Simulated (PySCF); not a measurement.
# What KT3 and PBE0 cost for C5H9NSi

C5H9NSi (SMILES C=N[SiH](C)C#CC) has 16 atoms, and is taken here as neutral and with spin multiplicity 1. An NMR calculation at the PBE0/pcSseg-1 level (171 basis functions) took 16 s in PySCF, on 1 thread of an Intel Xeon 6975P-C (Granite Rapids). Every run below took under a minute.

Neighbour distances include: Si–N 1.76 Å, Si–C 1.83 to 1.87 Å, C–N 1.26 Å, C–C 1.22 to 1.45 Å. NMR calculations, run with PySCF 2.14.0 (with in-house routines). Settings: pcSseg-1 (171 functions); density fitting. Each one ran with 1 thread of an Intel Xeon 6975P-C (Granite Rapids).

| Method | Mean C shielding (ppm) | Mean H shielding (ppm) | HOMO–LUMO gap (eV) | Wall time | Notes |
| --- | --- | --- | --- | --- | --- |
| KT3 | 113.9 | 28.15 | 3.92 | 20 s |  |
| PBE0 | 107.8 | 27.98 | 6.27 | 16 s | continuum solvent, chloroform; also field gradients |

No cost ratio is given, since the runs differ in settings.

Times are wall-clock times, each measured once on a host shared with other jobs, which makes it rough. Results belong to these settings; their convergence is not shown here.
